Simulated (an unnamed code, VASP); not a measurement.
# The cost of calculations on MgH2

The system is a crystal of composition MgH2. A run at the r²SCAN level (6 atoms, 8×8×8 k mesh) needed 11 s in the unnamed code, on 1 thread of an Arm Neoverse V1, building on an earlier run.

Cell: 6 atoms, space group I4_1/amd, edges of 5.445 Å, angles of 139.1°, 139.1° and 59.3°, 11.44 Å³ per atom. Single points, computed with the unnamed code. Settings: an 8×8×8 k mesh; no spin polarisation. Each run used 1 thread of an Arm Neoverse V1.
- PBE (plane waves to 420 eV with PAW; also forces, stress, bands on a path, DOS, Bader charges, populations and fields on a grid): 57 s; gap 3.52 eV, pressure 0.0 GPa
- r²SCAN (plane waves to 500 eV with PAW; started from an earlier run; also analysis of states): 11 s; gap 4.09 eV

No ratio is drawn from the two times, since the runs differ in settings.

Starting cell: 6 atoms, space group I4_1/amd, edges of 5.387 Å, angles of 138.7°, 138.7° and 59.8°, 11.22 Å³ per atom. Relaxation of cell and atoms, computed with VASP 6.6.1. Settings: plane waves to 660 eV with PAW (H, Mg); an 8×8×8 k mesh; no spin polarisation; r²SCAN+rVV10. Result: relaxed volume 11.06 Å³/atom, gap 4.05 eV.

r²SCAN+rVV10 includes a first relaxation with PBE.

The r²SCAN run was launched with `dft run input.yaml --threads 1 --pin off --max-ram 2560MiB --backend cpu --events-out ev --progress --plain --runs-dir out`.

Times are wall-clock times, each measured once on a shared host, where other jobs can slow it. The times of the unnamed code are those of a development build of December 2026. Gaps are read on the k mesh, which can miss the band edges. The results hold for the settings shown, and need not be converged.
